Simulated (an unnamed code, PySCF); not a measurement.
# C4H9 at 17 levels of theory: results, times and hardware

C4H9 has 13 atoms, and is taken here as neutral and with spin multiplicity 2. A run at the CCSD(T)/cc-pVQZ level (490 basis functions) took 37 s in the unnamed code, on one NVIDIA H100 GPU and 5 threads of an AMD EPYC 7R13 (Zen 3). Every run below took under five minutes.

Neighbour distances: C–C 1.49 Å, C–H 1.09 to 1.10 Å. Single points, computed with the unnamed code.

| Method | Basis | Energy (hartree) | Correlation energy (hartree) | Wall time | Hardware | Notes |
| --- | --- | --- | --- | --- | --- | --- |
| BLYP | cc-pVQZ (490 functions) | −157.76216 | – | 2.6 s | 1 × NVIDIA H100 + 5 threads, AMD EPYC 7R13 (Zen 3) | unrestricted |
| PBE | cc-pVQZ (490 functions) | −157.62864 | – | 2.6 s | 1 × NVIDIA H100 + 5 threads, AMD EPYC 7R13 (Zen 3) | unrestricted |
| r²SCAN | cc-pVQZ (490 functions) | −157.76041 | – | 2.7 s | 1 × NVIDIA H100 + 5 threads, AMD EPYC 7R13 (Zen 3) | unrestricted |
| HF | cc-pVQZ (490 functions) | −156.74095 | – | 34 s | 1 thread, AMD EPYC 7R13 (Zen 3) | unrestricted |
| B3LYP | cc-pVQZ (490 functions) | −157.87176 | – | 3.1 s | 1 × NVIDIA H100 + 5 threads, AMD EPYC 7R13 (Zen 3) | unrestricted |
| PBE0 | cc-pVQZ (490 functions) | −157.66057 | – | 2.8 s | 1 × NVIDIA H100 + 5 threads, AMD EPYC 7R13 (Zen 3) | unrestricted |
| ωB97M-V | cc-pVQZ (490 functions) | −157.75525 | – | 3.7 s | 1 × NVIDIA H100 + 5 threads, AMD EPYC 7R13 (Zen 3) | unrestricted |
| B2PLYP | cc-pVQZ (490 functions) | −157.71216 | – | 4.1 s | 1 × NVIDIA H100 + 5 threads, AMD EPYC 7R13 (Zen 3) | 4 frozen orbitals; unrestricted |
| RPA@PBE | cc-pVQZ (490 functions) | −157.95937 | −1.26020 | 4.5 s | 1 × NVIDIA H100 + 5 threads, AMD EPYC 7R13 (Zen 3) | 4 frozen orbitals; unrestricted |
| MRCISD+Q(9,9) | 6-31G* (78 functions) | −157.23607 | – | 7.5 s | 1 × NVIDIA H100 + 5 threads, AMD EPYC 7R13 (Zen 3) | frozen core; restricted open-shell |
| CCSD(T) | cc-pVQZ (490 functions) | −157.53767 | −0.79672 | 37 s | 1 × NVIDIA H100 + 5 threads, AMD EPYC 7R13 (Zen 3) | 4 frozen orbitals; unrestricted |
| CCSDT(Q) | cc-pVDZ (101 functions) | −157.32377 | −0.63691 | 3.7 min | 1 × NVIDIA H100 + 5 threads, AMD EPYC 7R13 (Zen 3) | 4 frozen orbitals; unrestricted |
| CCSDTQ | STO-3G (29 functions) | −155.09355 | −0.26082 | 2.6 min | 1 × NVIDIA H100 + 5 threads, AMD EPYC 7R13 (Zen 3) | 4 frozen orbitals; unrestricted |

No ratio to PBE/cc-pVQZ is drawn for the higher levels, because of different settings or searches for a lower state.

Neighbour distances: C–C 1.49 Å, C–H 1.09 to 1.10 Å. Single points, computed with the unnamed code. Settings: unrestricted. Each run used 4 threads of an Intel Xeon Platinum 8488C (Sapphire Rapids).

| Method | Basis | Energy (hartree) | Correlation energy (hartree) | Wall time | Notes |
| --- | --- | --- | --- | --- | --- |
| BLYP-D4 | def2-TZVPP (250 functions) | −157.77048 | – | 2.4 s |  |
| MP2 | aug-pcseg-2 (391 functions) | −157.49354 | −0.70878 | 12 s | no frozen orbitals; density fitting; scalar-relativistic; also forces |

No cost ratio is given, since the runs differ in settings.

Another geometry was used too. Neighbour distances: C–C 1.49 Å, C–H 1.10 to 1.11 Å. Single points, computed with PySCF 2.14.0 (with in-house routines). Settings: def2-TZVP (178 functions); unrestricted; density fitting. Each one ran with 1 thread of an Intel Xeon Platinum 8488C (Sapphire Rapids).

| Method | Energy (hartree) | Dipole (D) |
| --- | --- | --- |
| LDA | −156.33213 | 0.25 |
| HF | −156.73048 | 0.15 |
| B3LYP-D3(BJ) | −157.87435 | 0.19 |

On like hardware and at like settings, B3LYP-D3(BJ) took about as long as LDA.

The CCSD(T)/cc-pVQZ run was launched with `dft run in.yaml --threads 5 --pin off --events-out ev --progress --plain --max-ram 130560MiB --backend cuda --devices 0, --max-vram 75GiB`.

Each time is the wall time of a single run on a host shared with other jobs, which makes it rough. The times of the unnamed code are those of a development build of December 2026. Unless noted, its times include a search for a lower state from other starts. Results belong to these settings; their convergence is not shown here.
